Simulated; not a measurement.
# GeSiHF: results and run times by method

GeSiHF (SMILES F[SiH]=[Ge]) has 4 atoms, and is taken here as neutral and with spin multiplicity 3, which need not be its ground state. A run at the CCSD(T)/def2-TZVPP level (135 basis functions) needed 32 s, on 2 threads of an Intel Xeon Platinum 8375C (Ice Lake). Every run below took under a minute.

Neighbour distances: Ge–Si 2.32 Å, Si–F 1.60 Å, Si–H 1.50 Å. Single points, computed with an electronic-structure code. Settings: unrestricted. Each run used 2 threads of an Intel Xeon Platinum 8375C (Ice Lake).

| Method | Basis | Energy (hartree) | Correlation energy (hartree) | Dipole (D) | Wall time | Notes |
| --- | --- | --- | --- | --- | --- | --- |
| PBE0 | def2-TZVPD (146 functions) | −2466.50277 | – | 0.86 | 6.0 s | also forces |
| CCSD(T) | def2-TZVPP (135 functions) | −2464.97794 | −0.59659 | – | 32 s | 15 frozen orbitals |

No cost ratio is given, since the runs differ in settings.

Another geometry was used too. Neighbour distances: Ge–Si 2.25 Å, Si–F 1.65 Å, Si–H 1.47 Å. Single point, run with an electronic-structure code. Settings: def2-SVP (69 functions); unrestricted; no search from other starts. r²SCAN-D4 took 1.8 s on 2 threads of an Intel Xeon Platinum 8375C (Ice Lake). Result: energy −2466.40837 hartree.

The CCSD(T)/def2-TZVPP run was launched with `dft run input.yaml --threads 2 --pin off --max-ram 4350MiB --events-out events.jsonl --progress --plain --runs-dir runs`.

Times are wall-clock times, each measured once on a host shared with other jobs, which makes it rough. The times of the program are those of a development build of December 2026. Unless noted, its times include a search for a lower state from other starts. The results hold for the settings shown, and need not be converged.
